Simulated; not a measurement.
# How long does PBE0 take for C8H21NSi?

C8H21NSi has 31 atoms, and is taken here with a charge of +1 and with spin multiplicity 2. A run at the PBE0-D4/def2-TZVP level (442 basis functions) needed 97 s, on 4 threads of an Intel Xeon at 2.5 GHz.

Neighbour distances include: Si–N 1.75 Å, Si–C 1.88 Å, C–N 1.47 Å, C–C 1.53 Å. Single points, run with an electronic-structure code. Settings: def2-TZVP (442 functions); unrestricted; no search from other starts. Hardware for each run: 4 threads of an Intel Xeon at 2.5 GHz.
- PBE-D4 (started from an earlier run): 45 s; energy −661.00462 hartree
- HF (started from an earlier run): 97 s; energy −658.49403 hartree
- PBE0-D4: 97 s; energy −661.09514 hartree

No ratio to PBE-D4 is drawn for PBE0-D4, since the runs differ in settings.

The PBE0-D4 run was launched with `dft run in.yaml --threads 4 --pin off --events-out ev --progress --plain --max-ram 6963MiB`.

Each time is the wall time of a single run on a host shared with other jobs, which makes it rough. The times of the program are those of a development build of December 2026. Results belong to these settings; their convergence is not shown here.
